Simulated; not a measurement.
SnPHF2 at 3 levels of theory: results, times and hardware

SnPHF2 (SMILES F[PH]#[Sn][F]) has 5 atoms, and is taken here as neutral and with spin multiplicity 1. A run at the CCSD(T)/def2-TZVP level (155 basis functions) needed 31 s, on 1 thread of an Intel Xeon 6975P-C (Granite Rapids). Every run below took under a minute.

Neighbour distances: Sn–P 2.66 Å, Sn–F 1.96 Å, P–F 1.64 Å, P–H 1.44 Å. Single points, computed with an electronic-structure code. Settings: core potential. Each one ran with 1 thread of an Intel Xeon 6975P-C (Granite Rapids).

Method   Basis                       Energy (hartree)  Correlation energy (hartree)  HOMO–LUMO gap (eV)  Dipole (D)  Wall time  Notes
PBE0     def2-TZVPD (188 functions)  −755.78780        –                             3.30                4.02        5.7 s      also forces
CCSD(T)  def2-TZVP (155 functions)   −754.68766        −0.98665                      –                   –           31 s       11 frozen orbitals

No cost ratio is given, since the runs differ in settings.

Another geometry was used too. Neighbour distances: Sn–P 2.63 Å, Sn–F 2.04 Å, P–F 1.64 Å, P–H 1.43 Å. Single point, run with an electronic-structure code. Settings: def2-SVP (77 functions); no search from other starts; core potential. r²SCAN-D4 took 1.1 s on 1 thread of an Intel Xeon 6975P-C (Granite Rapids). Result: energy −755.67418 hartree, HOMO–LUMO gap 1.85 eV.

The CCSD(T)/def2-TZVP run was launched with:
    dft run input.yaml --threads 1 --pin off --max-ram 2610MiB --events-out events.jsonl --progress --plain --runs-dir runs

Times are wall-clock times, each measured once on a host shared with other jobs, which makes it rough. The program was a development build of December 2026, and later builds may differ in speed. Unless noted, its times include a search for a lower state from other starts. The results hold for the settings shown, and need not be converged.
